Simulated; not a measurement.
Timings for InNH6O3: CAM-B3LYP and r²SCAN50

InNH6O3 has 11 atoms, and is taken here with a charge of −1 and with spin multiplicity 2. A run at the r²SCAN50-D3(BJ)/def2-TZVPP level (258 basis functions) needed 23 s, on 4 threads of an Arm Neoverse V1. Every run below took under a minute.

Neighbour distances: In–O 2.00 Å, In–N 2.30 Å, O–H 0.96 Å, N–H 1.01 Å. Single points, run with an electronic-structure code. Settings: unrestricted. Hardware for each run: 4 threads of an Arm Neoverse V1.

Method                Basis                       Energy (hartree)  Wall time  Notes
CAM-B3LYP-D3(BJ)-ATM  STO-3G (53 functions)       −5964.76176       3.6 s      no search from other starts; also forces
r²SCAN50-D3(BJ)       def2-TZVPP (258 functions)  −474.30390        23 s       scalar-relativistic; core potential

No cost ratio is given, since the runs differ in settings.

The r²SCAN50-D3(BJ)/def2-TZVPP run was launched with:
    dft run in.yaml --threads 4 --pin off --events-out ev --progress --plain --max-ram 10444MiB

Times are wall-clock times, each measured once on a shared host, where other jobs can slow it. The times of the program are those of a development build of December 2026. Unless noted, its times include a search for a lower state from other starts. Results belong to these settings; their convergence is not shown here.
